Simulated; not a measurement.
# The cost of calculations on CsHF2

The system is a crystal of composition CsHF2. A run at the r²SCAN level (4 atoms, 6×6×4 k mesh) finished in 3.2 s, on 1 thread of an Intel Xeon 6975P-C (Granite Rapids), building on an earlier run. Every run below took under a minute.

Cell: 4 atoms, space group P4/mmm, edges of 3.952, 3.952 and 5.281 Å, angles of 90°, 20.62 Å³ per atom. Single points, computed with an electronic-structure code. Settings: a 6×6×4 k mesh; no spin polarisation. Hardware for each run: 1 thread of an Intel Xeon 6975P-C (Granite Rapids).
- PBE (plane waves to 420 eV with PAW; also forces, stress, bands on a path, DOS, Bader charges, populations and fields on a grid): 24 s; gap 6.35 eV, pressure 0.0 GPa
- r²SCAN (plane waves to 500 eV with PAW; started from an earlier run; also analysis of states): 3.2 s; gap 7.02 eV

No ratio is drawn from the two times, since the runs differ in settings.

The r²SCAN run was launched with `dft run input.yaml --threads 1 --pin off --max-ram 2560MiB --backend cpu --events-out ev --progress --plain --runs-dir out`.

Each time is the wall time of a single run on a host shared with other jobs, which makes it rough. The program was a development build of December 2026, and later builds may differ in speed. Gaps are read on the k mesh, which can miss the band edges. Results belong to these settings; their convergence is not shown here.
